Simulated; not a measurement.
What PBE and CCSDT(Q) cost for CAl2

CAl2 has 3 atoms, and is taken here as neutral and with spin multiplicity 5, which need not be its ground state. A run at the CCSDT(Q)/cc-pVTZ level (98 basis functions) needed 49 s, on one NVIDIA H100 GPU and 2 threads of an AMD EPYC 7R13 (Zen 3).

Neighbour distances: Al–Al 2.68 Å, Al–C 1.90 Å. Single points, computed with an electronic-structure code.

Method            Basis                   Energy (hartree)  Correlation energy (hartree)  Wall time  Hardware                                            Notes
PBE               cc-pVDZ (50 functions)  −522.39612        –                             7.0 s      1 thread, Arm Neoverse V1                           unrestricted
B97M-V            cc-pVDZ (50 functions)  −522.60221        –                             31 s       1 thread, Arm Neoverse V1                           unrestricted
r²SCAN            cc-pVDZ (50 functions)  −522.63841        –                             19 s       1 thread, Arm Neoverse V1                           unrestricted
HF                cc-pVDZ (50 functions)  −521.52548        –                             2.8 s      1 thread, Arm Neoverse V1                           unrestricted
B3LYP             cc-pVDZ (50 functions)  −522.75331        –                             3.0 s      1 thread, Arm Neoverse V1                           unrestricted
PBE0              cc-pVDZ (50 functions)  −522.44112        –                             4.1 s      1 thread, Arm Neoverse V1                           unrestricted
ωB97M-V           cc-pVDZ (50 functions)  −522.67033        –                             12 s       1 thread, Arm Neoverse V1                           unrestricted
B2PLYP            cc-pVDZ (50 functions)  −522.43397        –                             6.0 s      1 thread, Arm Neoverse V1                           11 frozen orbitals; unrestricted
RPA@PBE           cc-pVDZ (50 functions)  −521.83422        −0.35102                      11 s       1 thread, Arm Neoverse V1                           11 frozen orbitals; unrestricted
SC-NEVPT2(10,11)  cc-pVDZ (50 functions)  −521.69237        –                             35 s       1 thread, Arm Neoverse V1                           frozen core; restricted open-shell
CCSD(T)           cc-pVDZ (50 functions)  −522.52817        −0.20250                      8.5 s      1 thread, Arm Neoverse V1                           11 frozen orbitals; restricted open-shell; scalar-relativistic
CCSDT(Q)          cc-pVDZ (50 functions)  −521.72761        −0.20619                      39 s       1 thread, Arm Neoverse V1                           11 frozen orbitals; restricted open-shell
CCSDT(Q)          cc-pVTZ (98 functions)  −521.78479        −0.24089                      49 s       1 × NVIDIA H100 + 2 threads, AMD EPYC 7R13 (Zen 3)  11 frozen orbitals; restricted open-shell

No ratio to PBE/cc-pVDZ is drawn for the higher levels, because of different hardware or settings or searches for a lower state. ⟨S²⟩ of the unrestricted determinant reaches 6.19, against 6.00 for a pure spin state. The T1 diagnostic reaches 0.068, so coupled cluster is less dependable here than usual.

The CCSDT(Q)/cc-pVTZ run was launched with:
    dft run in.yaml --threads 2 --pin off --events-out ev --progress --plain --max-ram 24576MiB --backend cuda --devices 0, --max-vram 18GiB

Each time is the wall time of a single run on a host shared with other jobs, which makes it rough. Other jobs may have used the GPU too. The times of the program are those of a development build of December 2026. Unless noted, its times include a search for a lower state from other starts. The results hold for the settings shown, and need not be converged.
